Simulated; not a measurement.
B2SiH3OF: results and run times by method

B2SiH3OF has 8 atoms, and is taken here with a charge of +1 and with spin multiplicity 2. A run at the B2PLYP/def2-TZVPP level (208 basis functions) finished in 6.5 s, on 2 threads of an AMD EPYC 7B13 (Zen 3).

Neighbour distances include: Si–F 1.59 Å, Si–O 1.82 Å, B–Si 2.02 to 2.05 Å, B–O 1.29 Å. Single points, computed with an electronic-structure code. Settings: unrestricted. Each run used 2 threads of an AMD EPYC 7B13 (Zen 3).

Method  Basis                        Energy (hartree)  Wall time  Notes
B3LYP5  def2-mTZVPP (128 functions)  −515.72548        2.6 s      also forces
B2PLYP  def2-TZVPP (208 functions)   −515.60656        6.5 s      9 frozen orbitals; no search from other starts

No cost ratio is given, since the runs differ in settings.

The B2PLYP/def2-TZVPP run was launched with:
    dft run in.yaml --threads 2 --pin off --events-out ev --progress --plain --max-ram 4352MiB

Each time is the wall time of a single run on a host shared with other jobs, which makes it rough. The times of the program are those of a development build of December 2026. Unless noted, its times include a search for a lower state from other starts. Results belong to these settings; their convergence is not shown here.
